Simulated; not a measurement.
# How long does r²SCAN take for GaCl3?

The system is a crystal of composition GaCl3. A relaxation of cell and atoms at the r²SCAN level (8 atoms, 5×5×4 k mesh) took 2.2 min, on 2 threads of an Arm Neoverse V1, building on an earlier run.

Starting cell: 8 atoms, space group P6_3/m, edges of 6.405, 6.405 and 6.888 Å, angles of 90°, 90° and 120°, 30.58 Å³ per atom. Relaxation of cell and atoms, run with an electronic-structure code. Further output: DOS, Bader charges, populations and fields on a grid. Settings: plane waves to 500 eV with PAW; a 5×5×4 k mesh; no spin polarisation; started from an earlier run. r²SCAN took 2.2 min on 2 threads of an Arm Neoverse V1. Result: relaxed volume 29.41 Å³/atom, gap 4.65 eV.

Starting cell: 8 atoms, edges of 6.935, 6.935 and 5.619 Å, angles of 90°, 90° and 120°, 29.26 Å³ per atom. Relaxation of cell and atoms, run with an electronic-structure code. Settings: plane waves to 420 eV with PAW; a 2×2×2 k mesh; no spin polarisation. PBE took 12 s on 1 thread of an AMD EPYC 9R45 (Zen 5). Result: relaxed volume 25.70 Å³/atom, no gap.

The r²SCAN run was launched with `dft run input.yaml --threads 2 --pin off --max-ram 3584MiB --backend cpu --events-out ev --progress --plain --runs-dir out`.

Each time is the wall time of a single run on a host shared with other jobs, which makes it rough. The program was a development build of December 2026, and later builds may differ in speed. Gaps are read on the k mesh, which can miss the band edges. The 2×2×2 mesh is coarse, and a denser one would cost more. Results belong to these settings; their convergence is not shown here.
